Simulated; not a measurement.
# How long does r²SCAN take for CH2B2ClF2?

CH2B2ClF2 (SMILES F[BH-](F)[CH+][B]Cl) has 8 atoms, and is taken here as neutral and with spin multiplicity 2. A run at the r²SCAN-D4/def2-SVP level (98 basis functions) took 2.0 s, on 2 threads of an Intel Xeon Platinum 8488C (Sapphire Rapids).

Neighbour distances include: B–Cl 1.61 Å, B–F 1.36 to 1.37 Å, B–C 1.40 to 1.65 Å, C–H 1.07 Å. Single points, run with an electronic-structure code. Settings: unrestricted. Hardware for each run: 2 threads of an Intel Xeon Platinum 8488C (Sapphire Rapids).
- r²SCAN-D4 (def2-SVP, 98 functions; no search from other starts): 2.0 s; energy −748.40001 hartree
- HF (STO-3G, 36 functions): 0.36 s; energy −737.92200 hartree

No cost ratio is given, since the runs differ in settings.

The r²SCAN-D4/def2-SVP run was launched with `dft run input.yaml --threads 2 --pin off --max-ram 4350MiB --events-out events.jsonl --progress --plain --runs-dir runs`.

Times are wall-clock times, each measured once on a host shared with other jobs, which makes it rough. The times of the program are those of a development build of December 2026. Unless noted, its times include a search for a lower state from other starts. Results belong to these settings; their convergence is not shown here.
